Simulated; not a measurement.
# ZrHOIClF at 11 levels of theory: results, times and hardware

ZrHOIClF (SMILES [OH][Zr]([F])([Cl])[I]) has 6 atoms, and is taken here as neutral and with spin multiplicity 1. A run at the CCSD(T)/def2-TZVPP level (224 basis functions) took 3.6 min, on 4 threads of an Intel Xeon Platinum 8259CL (Cascade Lake). Every run below took under five minutes.

Neighbour distances include: Zr–I 2.72 Å, Zr–Cl 2.34 Å, Zr–F 1.89 Å, Zr–O 1.88 Å. Single points, run with an electronic-structure code. Settings: core potential. Each run used 4 threads of an Intel Xeon Platinum 8259CL (Cascade Lake).

| Method | Basis | Energy (hartree) | Correlation energy (hartree) | HOMO–LUMO gap (eV) | Dipole (D) | Wall time | Notes |
| --- | --- | --- | --- | --- | --- | --- | --- |
| LDA | def2-TZVPP (224 functions) | −977.87012 | – | 4.09 | – | 1.9 s |  |
| BLYP-D4 | def2-TZVPP (224 functions) | −980.95854 | – | 4.08 | – | 3.4 s |  |
| B97M-V | def2-TZVPP (224 functions) | −980.86282 | – | 4.63 | – | 10 s |  |
| r²SCAN-D4 | def2-TZVPP (224 functions) | −981.08531 | – | 4.58 | 2.84 | 6.5 s | also forces |
| HSE06-D4 | def2-TZVPP (224 functions) | −980.70566 | – | 5.27 | – | 5.5 s |  |
| PBE0-D4 | def2-TZVPP (224 functions) | −980.72336 | – | 6.03 | – | 4.8 s |  |
| ωB97X-V | def2-TZVPP (224 functions) | −980.87068 | – | 10.31 | – | 10 s |  |
| B2PLYP | def2-TZVPP (224 functions) | −980.56858 | – | – | – | 7.5 s | 11 frozen orbitals |
| MP2 | def2-QZVPP (377 functions) | −979.82838 | −1.80689 | – | – | 15 s | 11 frozen orbitals |
| RPA@PBE | def2-TZVPP (224 functions) | −980.06995 | −2.15806 | – | – | 6.0 s | 11 frozen orbitals |
| CCSD(T) | def2-TZVPP (224 functions) | −979.54630 | −1.55142 | – | – | 3.6 min | 11 frozen orbitals |

With matching settings and hardware, B2PLYP/def2-TZVPP took about 3.9 times as long as LDA/def2-TZVPP, RPA@PBE/def2-TZVPP about 3.1 times and CCSD(T)/def2-TZVPP about 110 times. No ratio to LDA/def2-TZVPP is drawn for r²SCAN-D4/def2-TZVPP or MP2/def2-QZVPP, since the runs differ in settings.

The CCSD(T)/def2-TZVPP run was launched with `dft run in.yaml --threads 4 --pin off --events-out ev --progress --plain --max-ram 10444MiB`.

Each time is the wall time of a single run on a host shared with other jobs, which makes it rough. The program was a development build of December 2026, and later builds may differ in speed. Unless noted, its times include a search for a lower state from other starts. Results belong to these settings; their convergence is not shown here.
